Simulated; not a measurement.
# How long does r²SCAN take for CH4BInSi?

CH4BInSi has 8 atoms, and is taken here as neutral and with spin multiplicity 1. A run at the r²SCAN-D4/def2-SVP level (92 basis functions) finished in 6.9 s, on 1 thread of an AMD EPYC (Zen 3).

Neighbour distances include: In–Si 2.77 Å, Si–C 1.99 Å, B–Si 2.04 Å, B–C 1.58 Å. Single points, run with an electronic-structure code. Each one ran with 1 thread of an AMD EPYC (Zen 3).
- r²SCAN-D4 (def2-SVP, 92 functions; no search from other starts; core potential): 6.9 s; energy −544.78446 hartree
- HF (STO-3G, 50 functions): 2.3 s; energy −6032.46666 hartree

No cost ratio is given, since the runs differ in settings.

The r²SCAN-D4/def2-SVP run was launched with `dft run input.yaml --threads 1 --pin off --max-ram 2610MiB --events-out events.jsonl --progress --plain --runs-dir runs`.

Each time is the wall time of a single run on a host shared with other jobs, which makes it rough. The times of the program are those of a development build of December 2026. Unless noted, its times include a search for a lower state from other starts. The results hold for the settings shown, and need not be converged.
